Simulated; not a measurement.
CH4FNS at 11 levels of theory: results, times and hardware

CH4FNS (SMILES NC(F)S) has 8 atoms, and is taken here as neutral and with spin multiplicity 1. A run at the CCSD(T)/def2-TZVPP level (191 basis functions) finished in 62 s, on 2 threads of an Arm Neoverse V2. Every run below took under five minutes.

Neighbour distances include: C–S 1.83 Å, C–F 1.38 Å, C–N 1.41 Å, S–H 1.34 Å. Single points, run with an electronic-structure code. Each run used 2 threads of an Arm Neoverse V2.

Method      Basis                       Energy (hartree)  Correlation energy (hartree)  HOMO–LUMO gap (eV)  Dipole (D)  Wall time  Notes
LDA         def2-TZVPP (191 functions)  −590.57039        –                             5.17                –           1.1 s
revPBE-D4   def2-TZVPP (191 functions)  −593.27398        –                             5.26                –           1.9 s
B97M-V      def2-TZVPP (191 functions)  −593.24179        –                             5.83                –           7.5 s
r²SCAN-D4   def2-TZVPP (191 functions)  −593.26949        –                             5.86                1.90        4.1 s      also forces
HSE06-D4    def2-TZVPP (191 functions)  −593.03463        –                             6.70                –           2.8 s
PBE0-D4     def2-TZVPP (191 functions)  −593.05139        –                             7.48                –           2.5 s
r²SCANh-D4  def2-TZVPP (191 functions)  −593.25702        –                             6.69                –           4.4 s
B2PLYP      def2-TZVPP (191 functions)  −593.13025        –                             –                   –           4.1 s      8 frozen orbitals
MP2         def2-QZVPP (361 functions)  −592.59965        −0.87770                      –                   –           16 s       8 frozen orbitals
RPA@PBE     def2-TZVPP (191 functions)  −592.94407        −1.29185                      –                   –           4.3 s      8 frozen orbitals
CCSD(T)     def2-TZVPP (191 functions)  −592.57644        −0.87475                      –                   –           62 s       8 frozen orbitals

At the same numerical settings on the same kind of machine, B2PLYP/def2-TZVPP took about 3.7 times as long as LDA/def2-TZVPP, RPA@PBE/def2-TZVPP about 3.9 times and CCSD(T)/def2-TZVPP about 56 times. No ratio to LDA/def2-TZVPP is drawn for r²SCAN-D4/def2-TZVPP or MP2/def2-QZVPP, since the runs differ in settings.

The CCSD(T)/def2-TZVPP run was launched with:
    dft run in.yaml --threads 2 --pin off --events-out ev --progress --plain --max-ram 4352MiB

Each time is the wall time of a single run on a host shared with other jobs, which makes it rough. The times of the program are those of a development build of December 2026. Unless noted, its times include a search for a lower state from other starts. The results hold for the settings shown, and need not be converged.
